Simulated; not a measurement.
# Sn4Te3 at 2 levels of theory: results, times and hardware

Sn4Te3 has 7 atoms, and is taken here with a charge of +1 and with spin multiplicity 2. A run at the PBE0-D4/def2-SVP level (182 basis functions) finished in 24 s, on 4 threads of an Arm Neoverse V1. Every run below took under a minute.

Neighbour distances: Sn–Te 2.92 to 2.97 Å, Sn–Sn 3.26 Å. Single points, computed with an electronic-structure code. Settings: def2-SVP (182 functions); unrestricted; no search from other starts; core potential. Each run used 4 threads of an Arm Neoverse V1.

| Method | Energy (hartree) | Wall time | Notes |
| --- | --- | --- | --- |
| PBE-D4 | −1661.37089 | 10 s | started from an earlier run |
| PBE0-D4 | −1661.43243 | 24 s |  |

No ratio is drawn from the two times, since the runs differ in settings.

The PBE0-D4 run was launched with `dft run in.yaml --threads 4 --pin off --events-out ev --progress --plain --max-ram 4787MiB`.

Times are wall-clock times, each measured once on a shared host, where other jobs can slow it. The program was a development build of December 2026, and later builds may differ in speed. Results belong to these settings; their convergence is not shown here.
